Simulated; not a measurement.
# The cost of calculations on Si47C48

The system is a supercell of composition Si47C48 with a charge of −2 per cell. A run at the HSE06 level (95 atoms, 1×1×1 shifted k mesh) took 15 s, on one NVIDIA H100 GPU and 4 threads of an AMD EPYC 7R13 (Zen 3), building on an earlier run. Every run below took under a minute.

Cell: 95 atoms, edges of 10.718, 10.718 and 10.129 Å, angles of 90°, 90° and 120°, 10.61 Å³ per atom. Single points with forces, computed with an electronic-structure code. Settings: a 1×1×1 shifted k mesh; no spin polarisation. Hardware for each run: one NVIDIA H100 GPU and 4 threads of an AMD EPYC 7R13 (Zen 3).

| Method | Basis | Gap (eV) | Largest force (eV/Å) | Wall time | Notes |
| --- | --- | --- | --- | --- | --- |
| PBE | PAW (an earlier set), 420 eV | 0.05 | 0.010 | 1.7 s | started from an earlier run |
| r²SCAN | PAW (an earlier set), 500 eV | 0.06 | 0.145 | 3.6 s |  |
| HSE06 | PAW (an earlier set), 420 eV | 0.37 | 0.132 | 15 s | started from an earlier run; also populations and analysis of states |

No ratio to PBE is drawn for r²SCAN or HSE06, since the runs differ in settings. From PBE to HSE06 the gap goes from 0.05 to 0.37 eV.

Each time is the wall time of a single run on a shared host, where other jobs can slow it. Other jobs may have used the GPU too. The times of the program are those of a development build of December 2026. Gaps lie between the cell's highest filled and lowest empty level on the k mesh. Results belong to these settings; their convergence is not shown here.
